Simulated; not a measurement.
# The cost of calculations on C2H2NO

C2H2NO (SMILES [O]C1C=N1) has 6 atoms, and is taken here as neutral and with spin multiplicity 2. A geometry optimisation at the PBE0-D4/6-31G* level (64 basis functions) took 29 s, on 1 thread of an Intel Xeon 6975P-C (Granite Rapids).

Neighbour distances at the start: C–O 1.23 Å, C–N 1.22 to 1.60 Å, C–C 1.57 Å, C–H 1.07 to 1.09 Å. Geometry optimisations, computed with an electronic-structure code. Settings: unrestricted.
- r²SCAN (def2-SVP, 66 functions): 33 s on 2 threads of an Arm Neoverse V1; energy −207.02932 hartree, dipole 0.12 D
- PBE0-D4 (6-31G*, 64 functions): 29 s on 1 thread of an Intel Xeon 6975P-C (Granite Rapids); energy −207.06619 hartree, dipole 0.10 D

No cost ratio is given, since the runs differ in hardware and settings.

The PBE0-D4/6-31G* run was launched with `dft run input.yaml --threads 1 --pin off --max-ram 2048MiB --backend cpu --events-out ev --progress --plain --runs-dir out`.

Each time is the wall time of a single run on a host shared with other jobs, which makes it rough. The times of the program are those of a development build of December 2026. Unless noted, its times include a search for a lower state from other starts. Results belong to these settings; their convergence is not shown here.
